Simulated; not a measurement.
# What HF and r²SCAN cost for ZnGeNH4

ZnGeNH4 has 7 atoms, and is taken here with a charge of +1 and with spin multiplicity 1. A run at the r²SCAN-D4/def2-SVP level (97 basis functions) finished in 2.1 s, on 2 threads of an Arm Neoverse V1. Every run below took under ten seconds.

Neighbour distances: Ge–N 1.71 Å, Zn–N 2.05 Å, Zn–H 1.46 Å, N–H 1.02 Å. No bond of normal length joins ZnGeNH2, H and H, which come within 0.85 Å. Single points, run with an electronic-structure code. Each run used 2 threads of an Arm Neoverse V1.
- r²SCAN-D4 (def2-SVP, 97 functions; no search from other starts): 2.1 s; energy −3912.64007 hartree
- HF (STO-3G, 45 functions): 1.5 s; energy −3864.82423 hartree

No ratio is drawn from the two times, since the runs differ in settings.

The r²SCAN-D4/def2-SVP run was launched with `dft run input.yaml --threads 2 --pin off --max-ram 4350MiB --events-out events.jsonl --progress --plain --runs-dir runs`.

Times are wall-clock times, each measured once on a host shared with other jobs, which makes it rough. The program was a development build of December 2026, and later builds may differ in speed. Unless noted, its times include a search for a lower state from other starts. Results belong to these settings; their convergence is not shown here.
